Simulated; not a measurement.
# The cost of calculations on LiSr8Ti7O24

The system is a supercell of composition LiSr8Ti7O24 with a charge of −3 per cell. A run at the HSE06 level (40 atoms, 1×1×1 shifted k mesh) took 75 s, on 7 threads of an Arm Neoverse V2.

Cell: 40 atoms, edges of 7.783 Å, angles of 90°, 11.79 Å³ per atom. Single points with forces, populations and analysis of states, computed with an electronic-structure code. Settings: a 1×1×1 shifted k mesh; no spin polarisation; symmetry off. Each one ran with 7 threads of an Arm Neoverse V2.
- r²SCAN (plane waves to 500 eV with PAW): 14 s; gap 3.04 eV, largest force 0.072 eV/Å
- HSE06 (plane waves to 420 eV with PAW): 75 s; gap 4.29 eV, largest force 0.399 eV/Å

No cost ratio is given, since the runs differ in settings.

Starting cell: 40 atoms, edges of 7.783 Å, angles of 90°, 11.79 Å³ per atom. Its atoms' positions may differ from those above. Relaxation of the atoms, run with an electronic-structure code. Further output: populations and analysis of states. Settings: plane waves to 420 eV with PAW; a 1×1×1 shifted k mesh; no spin polarisation; symmetry off. HSE06 took 10 s on one NVIDIA GB200 GPU and 8 threads of an Arm Neoverse V2. Result: gap 4.43 eV.

The HSE06 (single point) run was launched with `dft run in.yaml --threads 7 --pin off --max-ram 13300MiB --runs-dir r --events-out ev --progress --plain`.

Each time is the wall time of a single run on a host shared with other jobs, which makes it rough. Other jobs may have used the GPU too. The times of the program are those of a development build of December 2026. Gaps lie between the cell's highest filled and lowest empty level on the k mesh. The 1×1×1 mesh is coarse, and a denser one would cost more. Results belong to these settings; their convergence is not shown here.
